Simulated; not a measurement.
# The cost of calculations on AlOF

AlOF has 3 atoms, and is taken here as neutral and with spin multiplicity 1. A run at the RPA@PBE/def2-TZVPP level (104 basis functions) took 2.3 s, on 1 thread of an Arm Neoverse V2. Every run below took under ten seconds.

Neighbour distances: Al–F 1.65 Å, Al–O 1.60 Å. Single points, run with an electronic-structure code. Settings: def2-TZVPP (104 functions). Each one ran with 1 thread of an Arm Neoverse V2.

| Method | Energy (hartree) | Correlation energy (hartree) | Wall time | Notes |
| --- | --- | --- | --- | --- |
| PBE | −417.33507 | – | 0.92 s |  |
| SVWN5 | −415.43705 | – | 0.62 s |  |
| r²SCAN | −417.53376 | – | 2.5 s |  |
| HF | −416.34202 | – | 0.61 s |  |
| B3LYP | −417.65849 | – | 1.4 s |  |
| PBE0-D4 | −417.34214 | – | 1.2 s |  |
| ωB97M-V | −417.58074 | – | 4.5 s |  |
| B2PLYP | −417.43297 | – | 2.5 s | 7 frozen orbitals |
| MP2 | −416.91760 | −0.57558 | 0.87 s | 7 frozen orbitals |
| RPA@PBE | −417.14963 | −0.85234 | 2.3 s | 7 frozen orbitals |

At the same numerical settings on the same kind of machine, ωB97M-V took about 1.8 times as long as r²SCAN, B2PLYP about as long and RPA@PBE about as long. No ratio to r²SCAN is drawn for MP2, since the runs differ in settings.

The RPA@PBE run was launched with `dft run input.yaml --threads 1 --pin off --max-ram 3480MiB --events-out events.jsonl --progress --plain --runs-dir runs`.

Times are wall-clock times, each measured once on a host shared with other jobs, which makes it rough. The times of the program are those of a development build of December 2026. Unless noted, its times include a search for a lower state from other starts. Results belong to these settings; their convergence is not shown here.
